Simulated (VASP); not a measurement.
# What PBE and HSE06 cost for CrTe

The system is a crystal of composition CrTe. A run at the HSE06 level (4 atoms, 4×4×3 k mesh) finished in 60 min in VASP, with 1 MPI rank on an Intel Xeon Platinum 8375C (Ice Lake).

Cell: 4 atoms, space group P6_3/mmc, edges of 3.981, 3.981 and 6.211 Å, angles of 90°, 90° and 120°, 21.31 Å³ per atom. Single points with forces, stress, populations and fields on a grid, run with VASP 6.6.1. Settings: spin-polarised. Hardware for each run: 1 MPI rank on an Intel Xeon Platinum 8375C (Ice Lake).
- PBE (plane waves to 520 eV with PAW (Cr_pv, Te); 8×8×5 mesh): 2.8 min; no gap, pressure 3.8 GPa, net moment 7.10 μB
- HSE06 (plane waves to 450 eV with PAW (Cr_pv, Te); 4×4×3 mesh; PRECFOCK = Fast): 60 min; no gap, pressure 5.8 GPa, net moment 0.06 μB

No cost ratio is given, since the runs differ in settings. The time of HSE06 includes a first step with PBE, which took 26 s.

Each step of the HSE06 run was launched with `mpirun -np 1 vasp_std > vasp.out`.

Each time is the wall time of a single run on a shared host, where other jobs can slow it. The 4×4×3 mesh is coarse, and a denser one would cost more. The results hold for the settings shown, and need not be converged.
